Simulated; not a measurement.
Timings for GeNH2SF: HF and r²SCAN

GeNH2SF (SMILES [NH2][Ge]#[S]F) has 6 atoms, and is taken here as neutral and with spin multiplicity 1. A run at the r²SCAN-D4/def2-SVP level (88 basis functions) needed 1.8 s, on 2 threads of an Arm Neoverse V1. Every run below took under ten seconds.

Neighbour distances: Ge–S 2.27 Å, Ge–N 1.81 Å, S–F 1.69 Å, N–H 1.01 Å. Single points, computed with an electronic-structure code. Hardware for each run: 2 threads of an Arm Neoverse V1.

Method     Basis                    Energy (hartree)  Wall time  Notes
r²SCAN-D4  def2-SVP (88 functions)  −2630.38193       1.8 s      no search from other starts
HF         STO-3G (39 functions)    −2597.84949       0.20 s

No ratio is drawn from the two times, since the runs differ in settings.

The r²SCAN-D4/def2-SVP run was launched with:
    dft run input.yaml --threads 2 --pin off --max-ram 4350MiB --events-out events.jsonl --progress --plain --runs-dir runs

Times are wall-clock times, each measured once on a shared host, where other jobs can slow it. The program was a development build of December 2026, and later builds may differ in speed. Unless noted, its times include a search for a lower state from other starts. The results hold for the settings shown, and need not be converged.
